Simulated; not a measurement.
What r²SCAN and CCSD(T) cost for C2H7BGeO

C2H7BGeO (SMILES B[C]1([GeH3])CO1) has 12 atoms, and is taken here as neutral and with spin multiplicity 1. A run at the CCSD(T)/def2-SVP level (123 basis functions) finished in 52 s, on 2 threads of an AMD EPYC (Zen 3). Every run below took under a minute.

Neighbour distances include: Ge–C 1.98 Å, C–O 1.39 to 1.46 Å, C–C 1.51 Å, B–C 1.54 Å. Single points, computed with an electronic-structure code. Hardware for each run: 2 threads of an AMD EPYC (Zen 3).

Method   Basis                       Energy (hartree)  Correlation energy (hartree)  Wall time  Notes
MP2      def2-TZVPP (270 functions)  −2255.63755       −0.93015                      22 s       13 frozen orbitals
CCSD(T)  def2-SVP (123 functions)    −2255.07928       −0.84319                      52 s       13 frozen orbitals

No cost ratio is given, since the runs differ in settings.

Another geometry was used too. Neighbour distances include: Ge–C 2.00 Å, C–O 1.39 to 1.42 Å, C–C 1.47 Å, B–C 1.54 Å. Single point, run with an electronic-structure code. Settings: def2-SVP (123 functions); no search from other starts. r²SCAN-D4 took 4.2 s on 2 threads of an AMD EPYC (Zen 3). Result: energy −2256.89864 hartree, HOMO–LUMO gap 3.83 eV.

The CCSD(T)/def2-SVP run was launched with:
    dft run input.yaml --threads 2 --pin off --max-ram 5220MiB --events-out events.jsonl --progress --plain --runs-dir runs

Times are wall-clock times, each measured once on a shared host, where other jobs can slow it. The times of the program are those of a development build of December 2026. Unless noted, its times include a search for a lower state from other starts. The results hold for the settings shown, and need not be converged.
